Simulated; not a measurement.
# Timings for Pt28: LDA and r²SCAN

The system is a slab of composition Pt28. A run at the r²SCAN level (28 atoms, 3×14×1 k mesh) needed 12 min, on 4 threads of an Arm Neoverse V1.

Cell: 28 atoms, edges of 13.001, 2.772 and 26.283 Å, angles of 90°. Single points, run with an electronic-structure code. Settings: a 3×14×1 k mesh; no spin polarisation. Each one ran with 4 threads of an Arm Neoverse V1.
- LDA (plane waves to 420 eV with PAW): 4.5 min; no gap
- r²SCAN (plane waves to 500 eV with PAW; also fields on a grid): 12 min; no gap

No cost ratio is given, since the runs differ in settings.

The r²SCAN run was launched with `dft run input.yaml --threads 4 --pin off --max-ram 11776MiB --backend cpu --events-out ev --progress --plain --runs-dir out`.

Times are wall-clock times, each measured once on a host shared with other jobs, which makes it rough. The times of the program are those of a development build of December 2026. Results belong to these settings; their convergence is not shown here.
